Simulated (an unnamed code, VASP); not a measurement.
# NbB2: results and run times by method

The system is a crystal of composition NbB2. A relaxation of cell and atoms at the HSE06 level (3 atoms, 6×6×6 k mesh) finished in 79 s in the unnamed code, on one NVIDIA H100 GPU and 2 threads of an AMD EPYC 7R13 (Zen 3).

Starting cell: 3 atoms, space group P6/mmm, edges of 3.086, 3.086 and 3.306 Å, angles of 90°, 90° and 120°, 9.09 Å³ per atom. Relaxations of cell and atoms, computed with the unnamed code. Settings: no spin polarisation.

| Method | Basis | k mesh | Relaxed volume (Å³/atom) | Gap (eV) | Wall time | Hardware | Notes |
| --- | --- | --- | --- | --- | --- | --- | --- |
| PBE | PAW, 420 eV | 8×8×6 | 9.29 | none | 4.2 s | 1 thread, Arm Neoverse V2 |  |
| r²SCAN | PAW, 500 eV | 10×10×8 | 9.23 | none | 11 s | 2 threads, Arm Neoverse V1 |  |
| HSE06 | PAW, 420 eV | 6×6×6 | 9.12 | none | 79 s | 1 × NVIDIA H100 + 2 threads, AMD EPYC 7R13 (Zen 3) | also fields on a grid |
| PBE0 | PAW, 420 eV | 6×6×6 | 9.11 | none | 58 s | 1 × NVIDIA H100 + 2 threads, AMD EPYC 7R13 (Zen 3) |  |

No ratio to PBE is drawn for r²SCAN, HSE06 or PBE0, since the runs differ in hardware and settings.

The cell is the same as at the start above. Single points with forces and stress, run with VASP 6.6.1. Settings: no spin polarisation.

| Method | Basis | k mesh | Gap (eV) | Pressure (GPa) | Hardware | Notes |
| --- | --- | --- | --- | --- | --- | --- |
| PBEsol | PAW (B, Nb_sv), 420 eV | 5×5×4 | none | −0.1 | 1 MPI rank, Intel Xeon | also field gradients |
| r²SCAN+rVV10 | PAW (B, Nb_sv), 550 eV | 6×6×6 | none | 3.9 | 1 MPI rank, Intel Xeon |  |
| HF | PAW (B, Nb_sv), 420 eV | 5×5×4 | none | 7.4 | 1 MPI rank, AMD EPYC 7R13 (Zen 3) |  |
| HSE06 | PAW (B, Nb_sv), 420 eV | 5×5×4 | none | −0.1 | 1 MPI rank, Intel Xeon | also field gradients |

Each step of the HSE06 (VASP) run was launched with `mpirun -np 1 vasp_std > vasp.out`.

Times are wall-clock times, each measured once on a host shared with other jobs, which makes it rough. Other jobs may have used the GPU too. The times of the unnamed code are those of a development build of December 2026. The 5×5×4 mesh is coarse, and a denser one would cost more. Results belong to these settings; their convergence is not shown here.
